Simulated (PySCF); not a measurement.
The cost of calculations on C3H15N2S

C3H15N2S (SMILES C[S+](C)C.N.N) has 21 atoms, and is taken here with a charge of +1 and with spin multiplicity 1. An NMR calculation at the PBE0/pcSseg-1 level (184 basis functions) finished in 34 s in PySCF, on 1 thread of an Intel Xeon 6975P-C (Granite Rapids).

Neighbour distances: C–S 1.80 to 1.81 Å, N–H 1.02 Å, C–H 1.08 to 1.10 Å. No bond of normal length joins C3H9S, NH3 and NH3, which come within 1.95 Å. NMR calculations, run with PySCF 2.14.0 (with in-house routines). Settings: density fitting. Hardware for each run: 1 thread of an Intel Xeon 6975P-C (Granite Rapids).

Method  Basis                     Mean C shielding (ppm)  Mean H shielding (ppm)  HOMO–LUMO gap (eV)  Wall time  Notes
KT2     6-31G* (118 functions)    169.0                   30.00                   4.99                26 s
PBE0    pcSseg-1 (184 functions)  157.7                   29.04                   7.63                34 s       also field gradients

No cost ratio is given, since the runs differ in settings.

Times are wall-clock times, each measured once on a shared host, where other jobs can slow it. The results hold for the settings shown, and need not be converged.
